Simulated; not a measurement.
The cost of calculations on SnNHO

SnNHO (SMILES O[N]=[Sn]) has 4 atoms, and is taken here as neutral and with spin multiplicity 1. A run at the CCSD(T)/def2-TZVPP level (126 basis functions) finished in 15 s, on 1 thread of an Intel Xeon 6975P-C (Granite Rapids). Every run below took under a minute.

Neighbour distances: Sn–N 1.88 Å, N–O 1.32 Å, O–H 0.97 Å. Single points, run with an electronic-structure code. Settings: core potential. Hardware for each run: 1 thread of an Intel Xeon 6975P-C (Granite Rapids).

Method   Basis                       Energy (hartree)  Correlation energy (hartree)  HOMO–LUMO gap (eV)  Dipole (D)  Wall time  Notes
PBE0     def2-TZVPD (142 functions)  −344.70903        –                             3.99                1.70        2.3 s      also forces
CCSD(T)  def2-TZVPP (126 functions)  −343.97549        −0.79767                      –                   –           15 s       6 frozen orbitals

No ratio is drawn from the two times, since the runs differ in settings.

Another geometry was used too. Neighbour distances: Sn–N 1.81 Å, N–O 1.38 Å, O–H 0.97 Å. Single point, run with an electronic-structure code. Settings: def2-SVP (59 functions); no search from other starts; core potential. r²SCAN-D4 took 1.3 s on 1 thread of an Arm Neoverse V1. Result: energy −344.69102 hartree.

The CCSD(T)/def2-TZVPP run was launched with:
    dft run input.yaml --threads 1 --pin off --max-ram 2610MiB --events-out events.jsonl --progress --plain --runs-dir runs

Each time is the wall time of a single run on a shared host, where other jobs can slow it. The times of the program are those of a development build of December 2026. Unless noted, its times include a search for a lower state from other starts. Results belong to these settings; their convergence is not shown here.
